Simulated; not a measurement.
# What PBE and B3LYP cost for AlSiH4OF3

AlSiH4OF3 has 10 atoms, and is taken here as neutral and with spin multiplicity 1. A geometry optimisation at the B3LYP/def2-SVP level (112 basis functions) took 89 s, on 2 threads of an Arm Neoverse V2.

Neighbour distances at the start: Al–F 1.64 to 1.72 Å, Si–O 1.67 Å, Si–H 1.48 to 1.49 Å, O–H 0.97 Å. No bond of normal length joins AlF3 and SiH4O, which come within 2.18 Å. Geometry optimisation, computed with an electronic-structure code. Settings: def2-SVP (112 functions). B3LYP took 89 s on 2 threads of an Arm Neoverse V2. Result: energy −908.95234 hartree, dipole 5.71 D.

Neighbour distances at the start: Al–F 1.69 to 1.70 Å, Si–O 1.73 Å, Si–H 1.50 to 1.51 Å, O–H 0.99 Å. No bond of normal length joins AlF3 and SiH4O, which come within 2.12 Å. Geometry optimisation, run with an electronic-structure code. Settings: cc-pVDZ (112 functions). PBE-D4 took 29 s on 4 threads of an Arm Neoverse V2. Result: energy −908.70734 hartree, dipole 5.26 D.

The B3LYP/def2-SVP run was launched with `dft run input.yaml --threads 2 --pin off --max-ram 3072MiB --backend cpu --events-out ev --progress --plain --runs-dir out`.

Times are wall-clock times, each measured once on a host shared with other jobs, which makes it rough. The program was a development build of December 2026, and later builds may differ in speed. Unless noted, its times include a search for a lower state from other starts. The results hold for the settings shown, and need not be converged.
